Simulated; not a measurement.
# Timings for C5H10O2: r²SCAN, CCSD(T) and more

C5H10O2 (SMILES COCC=C(C)O) has 17 atoms, and is taken here as neutral and with spin multiplicity 1. A run at the CCSD(T)/def2-SVP level (148 basis functions) took 29 s, on 2 threads of an AMD EPYC 9R45 (Zen 5). Every run below took under five minutes.

Neighbour distances: C–O 1.36 to 1.42 Å, C–C 1.35 to 1.49 Å, O–H 0.97 Å, C–H 1.10 to 1.11 Å. Single points, run with an electronic-structure code. Hardware for each run: 2 threads of an AMD EPYC 9R45 (Zen 5).

| Method | Basis | Energy (hartree) | Correlation energy (hartree) | Wall time | Notes |
| --- | --- | --- | --- | --- | --- |
| MP2 | def2-TZVPP (357 functions) | −346.30679 | −1.32199 | 8.7 s | 7 frozen orbitals |
| CCSD(T) | def2-SVP (148 functions) | −345.75184 | −1.16507 | 29 s | 7 frozen orbitals |

No cost ratio is given, since the runs differ in settings.

Neighbour distances at the start: C–O 1.41 to 1.47 Å, C–C 1.34 to 1.52 Å, O–H 0.95 Å, C–H 1.05 to 1.19 Å. Geometry optimisation, computed with an electronic-structure code. Settings: STO-3G (45 functions). r²SCAN took 3.1 min on 1 thread of an Arm Neoverse V2. Result: energy −342.37579 hartree, dipole 2.55 D.

The CCSD(T)/def2-SVP run was launched with `dft run input.yaml --threads 2 --pin off --max-ram 5220MiB --events-out events.jsonl --progress --plain --runs-dir runs`.

Each time is the wall time of a single run on a shared host, where other jobs can slow it. The program was a development build of December 2026, and later builds may differ in speed. Unless noted, its times include a search for a lower state from other starts. The results hold for the settings shown, and need not be converged.
